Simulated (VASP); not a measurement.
# What PBEsol and r²SCAN cost for Ca3P2

The system is a crystal of composition Ca3P2. A relaxation of cell and atoms at the r²SCAN-D4 level (5 atoms, 4×4×4 k mesh) needed 5.8 min in VASP, with 1 MPI rank on an AMD EPYC (Zen 5).

Starting cell: 5 atoms, space group Pm-3m, edges of 5.310 Å, angles of 90°, 29.94 Å³ per atom. Relaxations of cell and atoms, run with VASP 6.6.1. Settings: no spin polarisation. Each run used 1 MPI rank on an AMD EPYC (Zen 5).

| Method | Basis | k mesh | Relaxed volume (Å³/atom) | Gap (eV) | Wall time |
| --- | --- | --- | --- | --- | --- |
| PBEsol | PAW (Ca_sv, P), 500 eV | 8×8×8 | 28.90 | 0.37 | 3.5 min |
| r²SCAN-D4 | PAW (Ca_sv, P), 550 eV | 4×4×4 | 29.78 | 0.85 | 5.8 min |

No cost ratio is given, since the runs differ in settings. The time of r²SCAN-D4 includes a first relaxation with PBE, which took 44 s.

Each step of the r²SCAN-D4 run was launched with `mpirun -np 1 vasp_std > vasp.out`.

Times are wall-clock times, each measured once on a shared host, where other jobs can slow it. Gaps are read on the k mesh, which can miss the band edges. The results hold for the settings shown, and need not be converged.
